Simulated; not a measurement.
# How long does CCSD(T) take for N2H2S?

N2H2S (SMILES N#N.S) has 5 atoms, and is taken here as neutral and with spin multiplicity 1. A run at the CCSD(T)/def2-TZVPPD level (159 basis functions) took 15 s, on 2 threads of an Arm Neoverse V1. Every run below took under a minute.

Neighbour distances: N–N 1.09 Å, S–H 1.34 Å. No bond of normal length joins H2S and N2, which come within 2.84 Å. Single points, run with an electronic-structure code. Each one ran with 2 threads of an Arm Neoverse V1.

| Method | Basis | Energy (hartree) | Correlation energy (hartree) | Wall time | Notes |
| --- | --- | --- | --- | --- | --- |
| PBE-D4 | def2-TZVPPD (159 functions) | −508.68367 | – | 1.0 s |  |
| revPBE-D4 | def2-TZVPPD (159 functions) | −508.88793 | – | 1.0 s |  |
| B97M-V | def2-TZVPPD (159 functions) | −508.85847 | – | 4.8 s |  |
| r²SCAN-D4 | def2-TZVPPD (159 functions) | −508.88859 | – | 2.3 s |  |
| HF | STO-3G (21 functions) | −501.80486 | – | 0.10 s |  |
| B3LYP-D4 | def2-TZVPPD (159 functions) | −509.00414 | – | 1.5 s |  |
| HSE06-D4 | def2-TZVPPD (159 functions) | −508.69917 | – | 1.6 s |  |
| ωB97M-V | def2-TZVPPD (159 functions) | −508.92829 | – | 4.1 s |  |
| B2PLYP | def2-TZVPPD (159 functions) | −508.78044 | – | 2.5 s | 7 frozen orbitals |
| MP2 | def2-QZVPPD (271 functions) | −508.31835 | −0.60511 | 5.5 s | 7 frozen orbitals |
| CCSD(T) | def2-TZVPPD (159 functions) | −508.31302 | −0.61504 | 15 s | 7 frozen orbitals |

With matching settings and hardware, ωB97M-V/def2-TZVPPD took about 4.1 times as long as PBE-D4/def2-TZVPPD, B2PLYP/def2-TZVPPD about 2.5 times and CCSD(T)/def2-TZVPPD about 15 times. No ratio to PBE-D4/def2-TZVPPD is drawn for MP2/def2-QZVPPD, since the runs differ in settings.

The CCSD(T)/def2-TZVPPD run was launched with `dft run in.yaml --threads 2 --pin off --events-out ev --progress --plain --max-ram 5222MiB`.

Times are wall-clock times, each measured once on a host shared with other jobs, which makes it rough. The times of the program are those of a development build of December 2026. Unless noted, its times include a search for a lower state from other starts. Results belong to these settings; their convergence is not shown here.
